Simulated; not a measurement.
What PBE and r²SCAN cost for AgBr

The system is a crystal of composition AgBr. A run at the r²SCAN level (8 atoms, 6×6×4 k mesh) needed 59 s, on 4 threads of an AMD EPYC 7R43 (Zen 3), building on an earlier run. Every run below took under five minutes.

Cell: 8 atoms, space group P4_322, edges of 4.845, 4.845 and 10.089 Å, angles of 90°, 29.61 Å³ per atom. Single points, run with an electronic-structure code. Settings: no spin polarisation. Each run used 4 threads of an AMD EPYC 7R43 (Zen 3).

Method  Basis        k mesh  Gap (eV)  Pressure (GPa)  Wall time  Notes
PBE     PAW, 420 eV  4×4×2   0.95      0.0             5.6 s      also forces and stress
r²SCAN  PAW, 500 eV  6×6×4   1.39      –               59 s       started from an earlier run; also bands on a path

No ratio is drawn from the two times, since the runs differ in settings.

The r²SCAN run was launched with:
    dft run input.yaml --threads 4 --pin off --max-ram 8192MiB --backend cpu --events-out ev --progress --plain --runs-dir out

Each time is the wall time of a single run on a host shared with other jobs, which makes it rough. The program was a development build of December 2026, and later builds may differ in speed. Gaps are read on the k mesh, which can miss the band edges. The results hold for the settings shown, and need not be converged.
